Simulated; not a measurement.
# Timings for C4H10Cl3NTi: PBE and PBE0

C4H10Cl3NTi has 19 atoms, and is taken here with a charge of +1 and with spin multiplicity 2. A run at the PBE0-D4/def2-TZVP level (371 basis functions) needed 28 s, on 4 threads of an Intel Xeon 6975P-C (Granite Rapids), building on an earlier run. Every run below took under a minute.

Neighbour distances include: Ti–Cl 2.15 Å, Ti–N 2.04 Å, C–N 1.44 to 1.45 Å, C–C 1.52 to 1.54 Å. Single points, computed with an electronic-structure code. Settings: def2-TZVP (371 functions); unrestricted; no search from other starts; started from an earlier run. Each one ran with 4 threads of an Intel Xeon 6975P-C (Granite Rapids).
- PBE-D4: 7.0 s; energy −2442.29069 hartree
- PBE0-D4: 28 s; energy −2442.42249 hartree

No ratio is drawn from the two times, because of a start from an earlier run.

The PBE0-D4 run was launched with `dft run in.yaml --threads 4 --pin off --events-out ev --progress --plain --max-ram 6963MiB`.

Each time is the wall time of a single run on a shared host, where other jobs can slow it. The times of the program are those of a development build of December 2026. Results belong to these settings; their convergence is not shown here.
